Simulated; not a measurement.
# Hf31WO64: results and run times by method

The system is a supercell of composition Hf31WO64 with a charge of +1 per cell. A run at the HSE06 level (96 atoms, 1×1×1 shifted k mesh) finished in 1.8 min, on one NVIDIA GB200 GPU and 8 threads of an Arm Neoverse V2. Every run below took under five minutes.

Cell: 96 atoms, edges of 10.589, 11.438 and 10.203 Å, angles of 90°, 90° and 62.4°, 11.41 Å³ per atom. Single points with forces, run with an electronic-structure code. Settings: a 1×1×1 k mesh; spin-polarised; total moment held. Each run used one NVIDIA H100 GPU and 4 threads of an AMD EPYC 7R13 (Zen 3).
- PBE (plane waves to 420 eV with PAW (an earlier set); started from an earlier run): 5.9 s; gap 0.27 eV, largest force 0.030 eV/Å, net moment 1.00 μB
- r²SCAN (plane waves to 500 eV with PAW (an earlier set)): 8.5 s; gap 0.67 eV, largest force 0.116 eV/Å, net moment 1.00 μB

No cost ratio is given, since the runs differ in settings.

Another structure of this composition: 96 atoms, edges of 10.192, 10.353 and 10.541 Å, angles of 90°, 99.6° and 90°, 11.42 Å³ per atom. Single point with forces, populations and analysis of states, run with an electronic-structure code. Settings: plane waves to 420 eV with PAW; a 1×1×1 shifted k mesh; spin-polarised; symmetry off. HSE06 took 1.8 min on one NVIDIA GB200 GPU and 8 threads of an Arm Neoverse V2. Result: gap 2.01 eV, largest force 0.273 eV/Å, net moment 1.00 μB.

The HSE06 run was launched with `dft run in.yaml --threads 8 --pin off --max-ram 118750MiB --runs-dir r --events-out ev --progress --plain --backend cuda --devices 0, --max-vram 170GiB`.

Times are wall-clock times, each measured once on a shared host, where other jobs can slow it. Other jobs may have used the GPU too. The program was a development build of December 2026, and later builds may differ in speed. With spin, its times can include a search for a lower state. Gaps lie between the cell's highest filled and lowest empty level on the k mesh. The results hold for the settings shown, and need not be converged.
